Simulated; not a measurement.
# The cost of calculations on MgTiInS4

The system is a crystal of composition MgTiInS4. A run at the r²SCAN level (14 atoms, 6×6×6 k mesh) took 13 min, on 1 thread of an Arm Neoverse V2.

Cell: 14 atoms, space group Imma, edges of 7.568 Å, angles of 121.8°, 119.5° and 88.9°, 21.66 Å³ per atom. Single points with forces, stress, populations and field gradients, run with an electronic-structure code. Settings: a 6×6×6 k mesh; spin-polarised. Each one ran with 1 thread of an Arm Neoverse V2.
- PBE (plane waves to 420 eV with PAW): 3.6 min; no gap, pressure −0.2 GPa, largest force 0.080 eV/Å, net moment 1.91 μB
- r²SCAN (plane waves to 500 eV with PAW; also fields on a grid): 13 min; no gap, pressure −1.2 GPa, largest force 0.295 eV/Å, net moment 2.00 μB

No ratio is drawn from the two times, since the runs differ in settings.

The r²SCAN run was launched with `dft run input.yaml --threads 1 --pin off --max-ram 3072MiB --backend cpu --events-out ev --progress --plain --runs-dir out`.

Times are wall-clock times, each measured once on a host shared with other jobs, which makes it rough. The program was a development build of December 2026, and later builds may differ in speed. With spin, its times can include a search for a lower state. Results belong to these settings; their convergence is not shown here.
